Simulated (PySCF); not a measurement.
# Timings for C4H7FO: ωB97X and PBE0

C4H7FO (SMILES CC(=O)CCF) has 13 atoms, and is taken here as neutral and with spin multiplicity 1. An NMR calculation at the PBE0/def2-TZVP level (228 basis functions) took 23 s in PySCF, on 1 thread of an Arm Neoverse V2. Every run below took under a minute.

Neighbour distances: C–F 1.37 Å, C–O 1.20 Å, C–C 1.50 to 1.53 Å, C–H 1.09 Å. NMR calculations, run with PySCF 2.14.0 (with in-house routines). Settings: density fitting. Each one ran with 1 thread of an Arm Neoverse V2.

| Method | Basis | Mean C shielding (ppm) | Mean H shielding (ppm) | HOMO–LUMO gap (eV) | Wall time | Notes |
| --- | --- | --- | --- | --- | --- | --- |
| PBE0 | def2-TZVP (228 functions) | 90.4 | 28.66 | 6.87 | 23 s | continuum solvent, dichloromethane |
| ωB97X | 6-311+G(2d,p) (204 functions) | 93.5 | 28.78 | 11.57 | 31 s | continuum solvent, acetone |

No ratio is drawn from the two times, since the runs differ in settings.

Each time is the wall time of a single run on a shared host, where other jobs can slow it. Results belong to these settings; their convergence is not shown here.
